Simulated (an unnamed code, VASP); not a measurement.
# What PBE and HSE06 cost for GaAl2Sb3

The system is a crystal of composition GaAl2Sb3. A run at the HSE06 level (6 atoms, 4×4×4 k mesh) took 3.8 min in the unnamed code, on 4 threads of an Arm Neoverse V1.

Cell: 6 atoms, space group Imm2, edges of 7.548 Å, angles of 146.4°, 60° and 131.9°, 29.27 Å³ per atom. Single points with forces, stress and bands on a path, computed with the unnamed code. Settings: no spin polarisation. Each one ran with 4 threads of an Arm Neoverse V1.

| Method | Basis | k mesh | Gap (eV) | Pressure (GPa) | Largest force (eV/Å) | Wall time | Notes |
| --- | --- | --- | --- | --- | --- | --- | --- |
| PBE | PAW, 420 eV | 8×8×8 | 0.84 | 1.4 | 0.061 | 24 s |  |
| r²SCAN | PAW, 500 eV | 8×8×8 | 1.13 | 0.0 | 0.002 | 39 s | also fields on a grid |
| HSE06 | PAW, 420 eV | 4×4×4 | 1.53 | −0.1 | 0.036 | 3.8 min |  |
| PBE0 | PAW, 420 eV | 4×4×4 | 2.13 | −0.2 | 0.027 | 4.0 min | also fields on a grid |

No ratio to PBE is drawn for r²SCAN, HSE06 or PBE0, since the runs differ in settings.

Starting cell: 6 atoms, space group Imm2, edges of 7.617 Å, angles of 146.4°, 60° and 131.9°, 30.08 Å³ per atom. Relaxation of cell and atoms, run with VASP 6.6.1. Settings: plane waves to 550 eV with PAW (Al, Ga_d, Sb); a 6×6×6 k mesh; no spin polarisation; r²SCAN. Result: relaxed volume 29.34 Å³/atom, gap 1.06 eV.

The HSE06 run was launched with `dft run input.yaml --threads 4 --pin off --max-ram 6451MiB --backend cpu --events-out ev --progress --plain --runs-dir out`.

Times are wall-clock times, each measured once on a host shared with other jobs, which makes it rough. The times of the unnamed code are those of a development build of December 2026. Gaps are read on the k mesh, which can miss the band edges. Results belong to these settings; their convergence is not shown here.
